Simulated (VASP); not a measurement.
# Re at 2 levels of theory: results, times and hardware

The system is a crystal of composition Re. A relaxation of cell and atoms at the r²SCAN level (8 atoms, 8×8×8 k mesh) needed 19 min in VASP, with 1 MPI rank on an Intel Xeon.

Starting cell: 8 atoms, space group Pm-3n, edges of 4.934 Å, angles of 90°, 15.01 Å³ per atom. Relaxations of cell and atoms, computed with VASP 6.6.1. Settings: plane waves to 600 eV with PAW (Re); no spin polarisation.

| Method | k mesh | Relaxed volume (Å³/atom) | Gap (eV) | Wall time | Hardware |
| --- | --- | --- | --- | --- | --- |
| PBEsol | 4×4×4 | 14.80 | none | 92 s | 1 MPI rank, Intel Xeon Platinum 8559C (Emerald Rapids) |
| r²SCAN | 8×8×8 | 14.91 | none | 19 min | 1 MPI rank, Intel Xeon |

No ratio is drawn from the two times, since the runs differ in hardware and settings. The time of r²SCAN includes a first step with PBE, which took 3.0 min.

Each step of the r²SCAN run was launched with `mpirun -np 1 vasp_std > vasp.out`.

Each time is the wall time of a single run on a host shared with other jobs, which makes it rough. Results belong to these settings; their convergence is not shown here.
